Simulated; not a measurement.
# AgIn2S3Cl at 2 levels of theory: results, times and hardware

The system is a crystal of composition AgIn2S3Cl. A run at the r²SCAN level (14 atoms, 5×5×5 k mesh) took 73 s, on 1 thread of an Intel Xeon Platinum 8488C (Sapphire Rapids). Every run below took under five minutes.

Cell: 14 atoms, space group R-3m, edges of 7.753 Å, angles of 61.1°, 24.10 Å³ per atom. Single points with forces, stress, populations and field gradients, computed with an electronic-structure code. Settings: a 5×5×5 k mesh; no spin polarisation. Each one ran with 1 thread of an Intel Xeon Platinum 8488C (Sapphire Rapids).

| Method | Basis | Gap (eV) | Pressure (GPa) | Largest force (eV/Å) | Wall time |
| --- | --- | --- | --- | --- | --- |
| PBE | PAW, 420 eV | 0.81 | −0.1 | 0.024 | 36 s |
| r²SCAN | PAW, 500 eV | 1.26 | −2.0 | 0.129 | 73 s |

No ratio is drawn from the two times, since the runs differ in settings.

The r²SCAN run was launched with `dft run input.yaml --threads 1 --pin off --max-ram 2560MiB --backend cpu --events-out ev --progress --plain --runs-dir out`.

Each time is the wall time of a single run on a host shared with other jobs, which makes it rough. The program was a development build of December 2026, and later builds may differ in speed. Gaps are read on the k mesh, which can miss the band edges. Results belong to these settings; their convergence is not shown here.
